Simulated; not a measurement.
# What PBE and PBE0 cost for Na2Br

Na2Br has 3 atoms, and is taken here with a charge of +1 and with spin multiplicity 3, which need not be its ground state. A run at the PBE0-D4/def2-TZVP level (112 basis functions) finished in 2.8 s, on 4 threads of an Arm Neoverse V2. Every run below took under ten seconds.

Neighbour distances: Na–Br 2.71 Å, Na–Na 3.29 Å. Single points, computed with an electronic-structure code. Settings: def2-TZVP (112 functions); unrestricted; no search from other starts. Hardware for each run: 4 threads of an Arm Neoverse V2.
- PBE-D4 (started from an earlier run): 2.1 s; energy −2897.87049 hartree
- r²SCAN-D4 (started from an earlier run): 4.4 s; energy −2898.41254 hartree
- PBE0-D4: 2.8 s; energy −2897.99133 hartree

No ratio to PBE-D4 is drawn for r²SCAN-D4 or PBE0-D4, because of different settings or a start from an earlier run.

The PBE0-D4 run was launched with `dft run in.yaml --threads 4 --pin off --events-out ev --progress --plain --max-ram 3916MiB`.

Times are wall-clock times, each measured once on a host shared with other jobs, which makes it rough. The program was a development build of December 2026, and later builds may differ in speed. The results hold for the settings shown, and need not be converged.
